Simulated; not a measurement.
# What PBE and CCSD(T) cost for CH7FOSi

CH7FOSi has 11 atoms, and is taken here as neutral and with spin multiplicity 1. A run at the CCSD(T)/def2-TZVPP level (233 basis functions) needed 2.5 min, on 4 threads of an AMD EPYC.

Neighbour distances include: Si–O 1.67 Å, Si–C 1.85 Å, Si–H 1.49 Å, F–H 0.94 Å. No bond of normal length joins CH6OSi and HF, which come within 1.66 Å. The geometry need not be a minimum. Single points, run with an electronic-structure code. Each one ran with 4 threads of an AMD EPYC.

| Method | Basis | Energy (hartree) | Correlation energy (hartree) | HOMO–LUMO gap (eV) | Wall time | Notes |
| --- | --- | --- | --- | --- | --- | --- |
| LDA | def2-TZVPP (233 functions) | −504.29250 | – | – | 2.0 s |  |
| PBE-D4 | def2-TZVPP (233 functions) | −506.66184 | – | – | 3.0 s |  |
| B97M-V | def2-TZVPP (233 functions) | −506.91358 | – | – | 8.0 s |  |
| r²SCAN-D4 | def2-TZVPP (233 functions) | −506.91801 | – | – | 4.3 s |  |
| HF | STO-3G (31 functions) | −498.94866 | – | – | 0.36 s |  |
| B3LYP-D4 | def2-TZVPP (233 functions) | −507.09157 | – | – | 3.5 s |  |
| PBE0-D4 | def2-TZVPP (233 functions) | −506.70213 | – | 9.03 | 4.4 s |  |
| ωB97M-V | def2-TZVPP (233 functions) | −506.94340 | – | – | 8.5 s |  |
| B2PLYP | def2-TZVPP (233 functions) | −506.78739 | – | – | 6.5 s | 8 frozen orbitals |
| MP2 | def2-QZVPP (451 functions) | −506.26507 | −0.89371 | – | 39 s | 8 frozen orbitals |
| RPA@PBE | def2-TZVPP (233 functions) | −506.64344 | −1.33989 | – | 6.5 s | 8 frozen orbitals |
| CCSD(T) | def2-TZVPP (233 functions) | −506.24034 | −0.88869 | – | 2.5 min | 8 frozen orbitals |

On like hardware and at like settings, B2PLYP/def2-TZVPP took about 2.1 times as long as PBE-D4/def2-TZVPP, RPA@PBE/def2-TZVPP about 2.1 times and CCSD(T)/def2-TZVPP about 49 times. No ratio to PBE-D4/def2-TZVPP is drawn for MP2/def2-QZVPP, since the runs differ in settings.

The CCSD(T)/def2-TZVPP run was launched with `dft run in.yaml --threads 4 --pin off --events-out ev --progress --plain --max-ram 9574MiB`.

Times are wall-clock times, each measured once on a shared host, where other jobs can slow it. The program was a development build of December 2026, and later builds may differ in speed. Unless noted, its times include a search for a lower state from other starts. The results hold for the settings shown, and need not be converged.
